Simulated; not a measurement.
# What PBE and r²SCAN cost for Ta2S3

The system is a crystal of composition Ta2S3. A run at the r²SCAN level (10 atoms, 6×10×4 k mesh) needed 7.4 min, on 1 thread of an Intel Xeon 6975P-C (Granite Rapids). Every run below took under ten minutes.

Cell: 10 atoms, space group Pm, edges of 5.765, 3.303 and 10.430 Å, angles of 90°, 90.2° and 90°, 19.86 Å³ per atom. Single points with forces, stress, bands on a path, DOS, Bader charges, populations and fields on a grid, run with an electronic-structure code. Settings: a 6×10×4 k mesh; no spin polarisation. Hardware for each run: 1 thread of an Intel Xeon 6975P-C (Granite Rapids).

| Method | Basis | Gap (eV) | Pressure (GPa) | Largest force (eV/Å) | Wall time |
| --- | --- | --- | --- | --- | --- |
| PBE | PAW, 420 eV | none | 0.0 | 0.006 | 5.3 min |
| r²SCAN | PAW, 500 eV | none | −1.6 | 0.381 | 7.4 min |

No ratio is drawn from the two times, since the runs differ in settings.

The r²SCAN run was launched with `dft run input.yaml --threads 1 --pin off --max-ram 2560MiB --backend cpu --events-out ev --progress --plain --runs-dir out`.

Each time is the wall time of a single run on a shared host, where other jobs can slow it. The times of the program are those of a development build of December 2026. Results belong to these settings; their convergence is not shown here.
